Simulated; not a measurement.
# In2SiNH2F: results and run times by method

In2SiNH2F has 7 atoms, and is taken here as neutral and with spin multiplicity 1. A run at the r²SCAN-D4/def2-SVP level (108 basis functions) needed 1.2 s, on 2 threads of an Intel Xeon 6975P-C (Granite Rapids). Every run below took under ten seconds.

Neighbour distances include: In–Si 2.88 Å, In–F 2.35 to 2.44 Å, In–N 2.47 to 2.54 Å, Si–N 1.70 Å. Single points, computed with an electronic-structure code. Each run used 2 threads of an Intel Xeon 6975P-C (Granite Rapids).

| Method | Basis | Energy (hartree) | HOMO–LUMO gap (eV) | Wall time | Notes |
| --- | --- | --- | --- | --- | --- |
| r²SCAN-D4 | def2-SVP (108 functions) | −825.45911 | 2.34 | 1.2 s | no search from other starts; core potential |
| HF | STO-3G (75 functions) | −11804.20954 | – | 1.1 s |  |

No cost ratio is given, since the runs differ in settings.

The r²SCAN-D4/def2-SVP run was launched with `dft run input.yaml --threads 2 --pin off --max-ram 4350MiB --events-out events.jsonl --progress --plain --runs-dir runs`.

Times are wall-clock times, each measured once on a host shared with other jobs, which makes it rough. The times of the program are those of a development build of December 2026. Unless noted, its times include a search for a lower state from other starts. Results belong to these settings; their convergence is not shown here.
